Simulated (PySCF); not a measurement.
C6H6N2O2: results and run times by method

C6H6N2O2 (SMILES COC(=O)c1ccnnc1) has 16 atoms, and is taken here as neutral and with spin multiplicity 1. A TDDFT calculation at the PBE0/def2-SVPD level (254 basis functions) took 60 s in PySCF, on 1 thread of an Intel Xeon Platinum 8259CL (Cascade Lake). Every run below took under five minutes.

Neighbour distances include: C–O 1.20 to 1.42 Å, N–N 1.30 Å, C–N 1.32 Å, C–C 1.39 to 1.49 Å. TDDFT calculations with polarisability, run with PySCF 2.14.0 (with in-house routines). Settings: density fitting. Each run used 1 thread of an Intel Xeon Platinum 8259CL (Cascade Lake).

Method  Basis                      Lowest singlet excitation (eV)  HOMO–LUMO gap (eV)  Wall time  Notes
KT2     6-311G** (216 functions)   2.49                            2.35                73 s       3 singlets
PBE0    def2-SVPD (254 functions)  2.91                            4.43                60 s       6 singlets and 2 triplets

No cost ratio is given, since the runs differ in settings.

Times are wall-clock times, each measured once on a shared host, where other jobs can slow it. The results hold for the settings shown, and need not be converged.
